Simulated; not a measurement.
# Ge9H16: results and run times by method

Ge9H16 has 25 atoms, and is taken here with a charge of −1 and with spin multiplicity 2. A run at the PBE0-D4/def2-TZVP level (528 basis functions) took 15 s, on one NVIDIA H100 GPU and 2 threads of an AMD EPYC 7R13 (Zen 3).

Neighbour distances: Ge–Ge 2.43 Å, Ge–H 1.54 to 1.55 Å. Single points, computed with an electronic-structure code. Settings: def2-TZVP (528 functions); unrestricted; no search from other starts; density fitting. Each one ran with one NVIDIA H100 GPU and 2 threads of an AMD EPYC 7R13 (Zen 3).
- PBE-D4 (started from an earlier run): 14 s; energy −18699.96400 hartree
- PBE0-D4: 15 s; energy −18700.46576 hartree

No cost ratio is given, since the runs differ in settings. The highest filled level lies above zero in at least one run, where the extra charge is then held only by the finite basis. A busy host probably lengthened the runs of PBE-D4 and PBE0-D4.

The PBE0-D4 run was launched with `dft run in.yaml --threads 2 --pin off --events-out ev --progress --plain --max-ram 32768MiB --backend cuda --devices 0, --max-vram 18GiB`.

Times are wall-clock times, each measured once on a shared host, where other jobs can slow it. Other jobs may have used the GPU too. The program was a development build of December 2026, and later builds may differ in speed. The results hold for the settings shown, and need not be converged.
